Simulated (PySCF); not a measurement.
# What KT3 and PBE0 cost for C3H16Si4

C3H16Si4 (SMILES C[SiH](C[SiH3])C([SiH3])[SiH3]) has 23 atoms, and is taken here as neutral and with spin multiplicity 1. An NMR calculation at the PBE0/pcSseg-1 level (227 basis functions) took 38 s in PySCF, on 1 thread of an Arm Neoverse V2. Every run below took under a minute.

Neighbour distances: Si–C 1.88 to 1.89 Å, Si–H 1.50 Å, C–H 1.10 to 1.11 Å. NMR calculations, run with PySCF 2.14.0 (with in-house routines). Settings: pcSseg-1 (227 functions); density fitting. Each run used 1 thread of an Arm Neoverse V2.

| Method | Mean C shielding (ppm) | Mean H shielding (ppm) | HOMO–LUMO gap (eV) | Wall time | Notes |
| --- | --- | --- | --- | --- | --- |
| KT3 | 192.3 | 28.88 | 6.82 | 51 s |  |
| PBE0 | 196.4 | 28.76 | 8.75 | 38 s | continuum solvent, water |

No ratio is drawn from the two times, since the runs differ in settings.

Times are wall-clock times, each measured once on a host shared with other jobs, which makes it rough. Results belong to these settings; their convergence is not shown here.
